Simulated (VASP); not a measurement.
# AlSi15C15 at 3 levels of theory: results, times and hardware

The system is a supercell of composition AlSi15C15 with a charge of +1 per cell. A run at the HSE06 level (31 atoms, 1×1×1 shifted k mesh) needed 2.8 min in VASP, with 1 MPI rank on an AMD EPYC 9R14 (Zen 4). Every run below took under ten minutes.

Cell: 31 atoms, edges of 6.188, 6.188 and 10.129 Å, angles of 90°, 90° and 120°, 10.83 Å³ per atom. Single points with forces and stress, computed with VASP 6.6.1. Settings: a 1×1×1 shifted k mesh; no spin polarisation.
- PBE (plane waves to 520 eV with PAW (Al, C, Si); also fields on a grid): 5.4 min with 1 MPI rank on an Intel Xeon Platinum 8481C (Sapphire Rapids); largest force 0.471 eV/Å
- r²SCAN (plane waves to 580 eV with PAW (Al, C, Si); symmetry off): 3.6 min with 1 MPI rank on an AMD EPYC 9R14 (Zen 4); largest force 0.175 eV/Å
- HSE06 (plane waves to 520 eV with PAW (Al, C, Si); PRECFOCK = Fast; symmetry off; also fields on a grid): 2.8 min with 1 MPI rank on an AMD EPYC 9R14 (Zen 4); largest force 0.263 eV/Å

No ratio to PBE is drawn for r²SCAN or HSE06, since the runs differ in hardware and settings. The times of r²SCAN and HSE06 include a first step with PBE, which took 60 s and 47 s.

Each step of the HSE06 run was launched with `mpirun -np 1 vasp_std > vasp.out`.

Each time is the wall time of a single run on a shared host, where other jobs can slow it. The 1×1×1 mesh is coarse, and a denser one would cost more. Results belong to these settings; their convergence is not shown here.
